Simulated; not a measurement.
C3H5ClO at 2 levels of theory: results, times and hardware

C3H5ClO has 10 atoms, and is taken here with a charge of +1 and with spin multiplicity 2. A run at the RPA@HF/def2-SVPD level (150 basis functions) took 7.5 s, on 4 threads of an Intel Xeon 6975P-C (Granite Rapids). Every run below took under a minute.

Neighbour distances: C–Cl 1.76 Å, C–O 1.39 to 1.44 Å, C–C 1.45 to 1.49 Å, C–H 1.09 Å. Single point, computed with an electronic-structure code. Settings: aug-cc-pVTZ (349 functions); restricted open-shell. CAM-B3LYP-D3(BJ)-ATM took 24 s on 4 threads of an Intel Xeon 6975P-C (Granite Rapids). Result: energy −652.34082 hartree.

Another geometry was used too. Neighbour distances: C–Cl 1.73 Å, C–O 1.35 to 1.47 Å, C–C 1.46 to 1.49 Å, C–H 1.06 to 1.15 Å. The geometry need not be a minimum. Single point, computed with an electronic-structure code. Settings: def2-SVPD (150 functions); unrestricted. RPA@HF (no frozen orbitals) took 7.5 s on 4 threads of an Intel Xeon 6975P-C (Granite Rapids). Result: energy −651.04509 hartree, correlation energy −0.85440 hartree.

The RPA@HF/def2-SVPD run was launched with:
    dft run in.yaml --threads 4 --pin off --events-out ev --progress --plain --max-ram 10444MiB

Each time is the wall time of a single run on a host shared with other jobs, which makes it rough. The program was a development build of December 2026, and later builds may differ in speed. Unless noted, its times include a search for a lower state from other starts. The results hold for the settings shown, and need not be converged.
